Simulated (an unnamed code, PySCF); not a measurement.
# C4H12N: results and run times by method

C4H12N (SMILES C[NH2+]C(C)C) has 17 atoms, and is taken here with a charge of +1 and with spin multiplicity 1.

Neighbour distances: C–N 1.48 to 1.51 Å, C–C 1.52 Å, N–H 1.03 Å, C–H 1.09 Å. Single points, computed with the unnamed code. Hardware for each run: 2 threads of an Intel Xeon Platinum 8488C (Sapphire Rapids).
- r²SCAN-D4 (def2-SVP, 130 functions; no search from other starts): 2.2 s; energy −213.87500 hartree
- HF (STO-3G, 37 functions): 0.28 s; energy −210.21851 hartree

No cost ratio is given, since the runs differ in settings.

Neighbour distances: C–N 1.48 to 1.51 Å, C–C 1.52 Å, N–H 1.03 Å, C–H 1.09 Å. NMR calculation with field gradients, run with PySCF 2.14.0 (with in-house routines). Settings: pcSseg-1 (145 functions); density fitting; PBE0. Result: mean C shielding 152.1 ppm, mean H shielding 29.04 ppm, HOMO–LUMO gap 10.44 eV.

The r²SCAN-D4/def2-SVP run was launched with `dft run input.yaml --threads 2 --pin off --max-ram 4350MiB --events-out events.jsonl --progress --plain --runs-dir runs`.

Each time is the wall time of a single run on a shared host, where other jobs can slow it. The times of the unnamed code are those of a development build of December 2026. Unless noted, its times include a search for a lower state from other starts. Results belong to these settings; their convergence is not shown here.
